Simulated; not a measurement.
# C3H2N at 2 levels of theory: results, times and hardware

C3H2N (SMILES [C-]#[N+]C=[CH-]) has 6 atoms, and is taken here with a charge of −1 and with spin multiplicity 1. A run at the r²SCAN-D4/def2-SVPD level (96 basis functions) finished in 3.0 s, on 1 thread of an Intel Xeon at 2.5 GHz (Skylake/Cascade Lake).

Neighbour distances: C–N 1.18 to 1.38 Å, C–C 1.34 Å, C–H 1.10 to 1.13 Å. Single points, computed with an electronic-structure code. Hardware for each run: 1 thread of an Intel Xeon at 2.5 GHz (Skylake/Cascade Lake).
- r²SCAN-D4 (def2-SVPD, 96 functions; no search from other starts): 3.0 s; energy −169.94365 hartree
- HF (STO-3G, 22 functions): 0.38 s; energy −166.80308 hartree

No ratio is drawn from the two times, since the runs differ in settings.

The r²SCAN-D4/def2-SVPD run was launched with `dft run input.yaml --threads 1 --pin off --max-ram 2610MiB --events-out events.jsonl --progress --plain --runs-dir runs`.

Times are wall-clock times, each measured once on a shared host, where other jobs can slow it. The times of the program are those of a development build of December 2026. Unless noted, its times include a search for a lower state from other starts. The results hold for the settings shown, and need not be converged.
